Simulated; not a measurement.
# Timings for Si3H4Te: HF and r²SCAN

Si3H4Te (SMILES [SiH2]=[SiH][SiH]=[Te]) has 8 atoms, and is taken here as neutral and with spin multiplicity 1. A run at the r²SCAN-D4/def2-SVP level (100 basis functions) took 1.0 s, on 2 threads of an Intel Xeon 6975P-C (Granite Rapids). Every run below took under ten seconds.

Neighbour distances: Si–Te 2.35 Å, Si–Si 2.21 to 2.28 Å, Si–H 1.47 to 1.49 Å. Single points, run with an electronic-structure code. Each one ran with 2 threads of an Intel Xeon 6975P-C (Granite Rapids).
- r²SCAN-D4 (def2-SVP, 100 functions; no search from other starts; core potential): 1.0 s; energy −1138.60443 hartree, HOMO–LUMO gap 1.23 eV
- HF (STO-3G, 58 functions): 0.40 s; energy −7406.16878 hartree

No ratio is drawn from the two times, since the runs differ in settings.

The r²SCAN-D4/def2-SVP run was launched with `dft run input.yaml --threads 2 --pin off --max-ram 4350MiB --events-out events.jsonl --progress --plain --runs-dir runs`.

Each time is the wall time of a single run on a host shared with other jobs, which makes it rough. The program was a development build of December 2026, and later builds may differ in speed. Unless noted, its times include a search for a lower state from other starts. The results hold for the settings shown, and need not be converged.
